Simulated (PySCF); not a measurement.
# HgN3H9: results and run times by method

HgN3H9 has 13 atoms, and is taken here with a charge of +2 and with spin multiplicity 1. A run at the PBE0 level (119 basis functions) needed 6.8 s in PySCF, on 2 threads of an Arm Neoverse V1, building on an earlier run.

Neighbour distances: Hg–N 2.28 Å, N–H 1.04 Å. Single points with forces, computed with PySCF 2.14.0. Settings: Hg def2-SVP with ECP60, N def2-SVP, H def2-SVP (119 functions); density fitting; started from an earlier run. Each one ran with 2 threads of an Arm Neoverse V1.

| Method | Energy (hartree) | HOMO–LUMO gap (eV) | Wall time |
| --- | --- | --- | --- |
| BLYP | −322.34719 | 4.69 | 6.8 s |
| BP86 | −322.58942 | 4.77 | 6.4 s |
| M06-L | −322.52424 | 5.28 | 12 s |
| PBE0 | −322.24668 | 7.11 | 6.8 s |

No ratio to BLYP is drawn for M06-L or PBE0, because of a start from an earlier run.

The PBE0 run was launched with `OMP_NUM_THREADS=2 python run.py`.

Times are wall-clock times, each measured once on a host shared with other jobs, which makes it rough. Results belong to these settings; their convergence is not shown here.
